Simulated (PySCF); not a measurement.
How long does PBE0 take for C4H7N3Si?

C4H7N3Si (SMILES Cc1cc([SiH3])nnn1) has 15 atoms, and is taken here as neutral and with spin multiplicity 1. An NMR calculation at the PBE0/STO-3G level (51 basis functions) finished in 4.6 s in PySCF, on 1 thread of an Arm Neoverse V1. Every run below took under a minute.

Neighbour distances include: Si–C 1.90 Å, N–N 1.29 Å, C–N 1.33 to 1.34 Å, C–C 1.39 to 1.49 Å. NMR calculations, run with PySCF 2.14.0 (with in-house routines). Settings: density fitting. Each run used 1 thread of an Arm Neoverse V1.

Method  Basis                     Mean C shielding (ppm)  Mean H shielding (ppm)  HOMO–LUMO gap (eV)  Wall time
B97-D   pcSseg-1 (178 functions)  67.2                    27.69                   2.67                32 s
PBE0    STO-3G (51 functions)     140.6                   29.34                   5.30                4.6 s

No ratio is drawn from the two times, since the runs differ in settings.

Times are wall-clock times, each measured once on a host shared with other jobs, which makes it rough. Results belong to these settings; their convergence is not shown here.
